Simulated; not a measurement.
# Timings for LiBSiH4S: PBE, CCSD(T) and more

LiBSiH4S has 8 atoms, and is taken here as neutral and with spin multiplicity 1. A run at the CCSD(T)/def2-TZVPP level (190 basis functions) needed 42 s, on 2 threads of an Arm Neoverse V2. Every run below took under a minute.

Neighbour distances include: B–S 1.64 Å, Li–S 2.73 Å, B–Si 1.99 Å, Li–Si 2.57 Å. No bond of normal length joins LiBSiH2S and H2, which come within 2.03 Å. Single points, computed with an electronic-structure code. Settings: def2-TZVPP (190 functions). Each run used 2 threads of an Arm Neoverse V2.
- PBE-D4: 2.3 s; energy −722.10023 hartree
- r²SCAN-D4: 5.5 s; energy −722.40912 hartree
- B3LYP-D4: 3.3 s; energy −722.54813 hartree
- PBE0-D4: 3.2 s; energy −722.16704 hartree, HOMO–LUMO gap 4.71 eV
- ωB97M-V: 12 s; energy −722.40943 hartree
- CCSD(T) (11 frozen orbitals): 42 s; energy −721.47525 hartree, correlation energy −0.53976 hartree

With matching settings and hardware, r²SCAN-D4 took about 2.4 times as long as PBE-D4, ωB97M-V about 5.0 times and CCSD(T) about 18 times.

The CCSD(T) run was launched with `dft run in.yaml --threads 2 --pin off --events-out ev --progress --plain --max-ram 4352MiB`.

Each time is the wall time of a single run on a shared host, where other jobs can slow it. The program was a development build of December 2026, and later builds may differ in speed. Unless noted, its times include a search for a lower state from other starts. The results hold for the settings shown, and need not be converged.
